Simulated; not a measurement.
GaBH4: results and run times by method

GaBH4 (SMILES [BH3-][GaH+]) has 6 atoms, and is taken here as neutral and with spin multiplicity 3, which need not be its ground state. A run at the PBE0/def2-TZVPD level (127 basis functions) needed 23 s, on 1 thread of an Intel Xeon 6975P-C (Granite Rapids).

Neighbour distances: Ga–B 2.01 Å, Ga–H 1.60 Å, B–H 1.22 Å. Single point, computed with an electronic-structure code. Settings: def2-TZVPD (127 functions); unrestricted. PBE0 took 23 s on 1 thread of an Intel Xeon 6975P-C (Granite Rapids). Result: energy −1951.64893 hartree.

Another geometry was used too. Neighbour distances: Ga–B 2.19 Å, Ga–H 1.80 Å, B–H 1.18 Å. Single point, run with an electronic-structure code. Settings: def2-SVP (66 functions); unrestricted; no search from other starts. r²SCAN-D4 took 6.3 s on 1 thread of an Intel Xeon 6975P-C (Granite Rapids). Result: energy −1951.63815 hartree.

The PBE0/def2-TZVPD run was launched with:
    dft run input.yaml --threads 1 --pin off --max-ram 2610MiB --events-out events.jsonl --progress --plain --runs-dir runs

Each time is the wall time of a single run on a host shared with other jobs, which makes it rough. The program was a development build of December 2026, and later builds may differ in speed. Unless noted, its times include a search for a lower state from other starts. Results belong to these settings; their convergence is not shown here.
